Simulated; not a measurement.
# C3H4OS: results and run times by method

C3H4OS (SMILES O=C1CSC1) has 9 atoms, and is taken here as neutral and with spin multiplicity 3, which need not be its ground state. A run at the PBE0-DH/def2-TZVP level (185 basis functions) needed 53 s, on 2 threads of an Arm Neoverse V1. Every run below took under a minute.

Neighbour distances: C–S 1.83 Å, C–O 1.19 Å, C–C 1.52 Å, C–H 1.09 Å. Single point, computed with an electronic-structure code. Settings: aug-cc-pVDZ (155 functions); unrestricted; scalar-relativistic. wPBEh took 19 s on 2 threads of an Arm Neoverse V1. Result: energy −590.73093 hartree.

Another geometry was used too. Neighbour distances: C–S 2.05 Å, C–O 1.33 Å, C–C 1.70 Å, C–H 1.22 Å. The geometry need not be a minimum. Single point, computed with an electronic-structure code. Settings: def2-TZVP (185 functions); unrestricted. PBE0-DH (9 frozen orbitals) took 53 s on 2 threads of an Arm Neoverse V1. Result: energy −589.59025 hartree.

The PBE0-DH/def2-TZVP run was launched with `dft run in.yaml --threads 2 --pin off --events-out ev --progress --plain --max-ram 4352MiB`.

Times are wall-clock times, each measured once on a shared host, where other jobs can slow it. The program was a development build of December 2026, and later builds may differ in speed. Unless noted, its times include a search for a lower state from other starts. Results belong to these settings; their convergence is not shown here.
